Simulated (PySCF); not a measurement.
What PBE and PBE0 cost for C3H3O3

C3H3O3 (SMILES C=C([O-])C(=O)O) has 9 atoms, and is taken here with a charge of −1 and with spin multiplicity 1. An NMR calculation at the PBE0/pcSseg-1 level (117 basis functions) needed 14 s in PySCF, on 1 thread of an Arm Neoverse N1.

Neighbour distances: C–O 1.22 to 1.38 Å, C–C 1.37 to 1.51 Å, O–H 0.97 Å, C–H 1.08 Å. NMR calculations, run with PySCF 2.14.0 (with in-house routines). Settings: density fitting.

Method  Basis                          Mean C shielding (ppm)  Mean H shielding (ppm)  HOMO–LUMO gap (eV)  Wall time  Hardware                         Notes
PBE     6-311+G(2d,p) (180 functions)  51.3                    27.83                   2.32                26 s       1 thread, AMD EPYC 7B13 (Zen 3)
PBE0    pcSseg-1 (117 functions)       49.6                    27.88                   4.31                14 s       1 thread, Arm Neoverse N1        also field gradients and a triplet excitation

No cost ratio is given, since the runs differ in hardware and settings.

Each time is the wall time of a single run on a host shared with other jobs, which makes it rough. The results hold for the settings shown, and need not be converged.
